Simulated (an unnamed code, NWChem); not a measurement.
The cost of calculations on Si2H4O2Cl

Si2H4O2Cl (SMILES O[SiH][SiH](O)Cl) has 9 atoms, and is taken here as neutral and with spin multiplicity 2. A run at the CCSD(T)/def2-TZVPP level (244 basis functions) finished in 13 s in the unnamed code, on one NVIDIA H100 GPU and 2 threads of an AMD EPYC 7R13 (Zen 3).

Neighbour distances include: Si–Cl 2.06 Å, Si–Si 2.34 Å, Si–O 1.64 to 1.65 Å, Si–H 1.49 Å. Single points, computed with the unnamed code. Settings: unrestricted.

Method     Basis                       Energy (hartree)  Correlation energy (hartree)  Dipole (D)  Wall time  Hardware                                            Notes
PBE-D4     def2-TZVPP (244 functions)  −1191.60540       –                             2.20        6.0 s      2 threads, AMD EPYC 7R13 (Zen 3)                    also forces
r²SCAN-D4  def2-TZVPP (244 functions)  −1192.09375       –                             2.24        12 s       2 threads, AMD EPYC 7R13 (Zen 3)                    also forces
B3LYP-D4   def2-TZVPP (244 functions)  −1192.31398       –                             2.18        11 s       2 threads, AMD EPYC 7R13 (Zen 3)                    also forces
PBE0-D4    def2-TZVPP (244 functions)  −1191.69653       –                             –           11 s       2 threads, AMD EPYC 7R13 (Zen 3)
ωB97M-V    def2-TZVPP (244 functions)  −1192.13179       –                             2.17        28 s       2 threads, AMD EPYC 7R13 (Zen 3)                    also forces
B2PLYP     def2-TZVPP (244 functions)  −1191.77681       –                             –           13 s       2 threads, AMD EPYC 7R13 (Zen 3)                    17 frozen orbitals
MP2        def2-QZVPP (444 functions)  −1190.64160       −0.96230                      –           6.0 s      1 × NVIDIA H100 + 2 threads, AMD EPYC 7R13 (Zen 3)  17 frozen orbitals
CCSD(T)    def2-TZVPP (244 functions)  −1190.60517       −0.96443                      –           13 s       1 × NVIDIA H100 + 2 threads, AMD EPYC 7R13 (Zen 3)  17 frozen orbitals

No ratio to PBE-D4/def2-TZVPP is drawn for the higher levels, because of different hardware or settings or searches for a lower state.

Neighbour distances at the start include: Si–Cl 2.06 Å, Si–Si 2.27 Å, Si–O 1.63 to 1.64 Å, Si–H 1.46 to 1.47 Å. Geometry optimisation, computed with the unnamed code. Settings: def2-TZVP (197 functions); unrestricted. PBE0-D4 took 58 s on one NVIDIA H100 GPU and 2 threads of an AMD EPYC 7R13 (Zen 3). Result: energy −1191.69286 hartree, dipole 2.24 D.

Another geometry was used too. Neighbour distances include: Si–Cl 2.07 Å, Si–Si 2.33 Å, Si–O 1.64 to 1.65 Å, Si–H 1.48 to 1.50 Å. Single points with forces, computed with NWChem 7.3.0. Settings: unrestricted.

Method  Basis                  Energy (hartree)  Dipole (D)  Hardware                                        Notes
PBE     3-21G (65 functions)   −1185.28655       –           1 thread, Intel Xeon 6975P-C (Granite Rapids)
HF      3-21G (65 functions)   −1183.38463       2.13        1 thread, Intel Xeon Platinum 8375C (Ice Lake)
B3LYP   6-31G* (95 functions)  −1192.10657       1.69        1 thread, Intel Xeon Platinum 8375C (Ice Lake)  Cartesian functions

No ratio to PBE/3-21G is drawn for B3LYP/6-31G*, since the runs differ in hardware and settings.

The CCSD(T)/def2-TZVPP run was launched with:
    dft run in.yaml --threads 2 --pin off --events-out ev --progress --plain --max-ram 32768MiB --backend cuda --devices 0, --max-vram 18GiB

Each time is the wall time of a single run on a shared host, where other jobs can slow it. Other jobs may have used the GPU too. The unnamed code was a development build of December 2026, and later builds may differ in speed. Unless noted, its times include a search for a lower state from other starts. The results hold for the settings shown, and need not be converged.
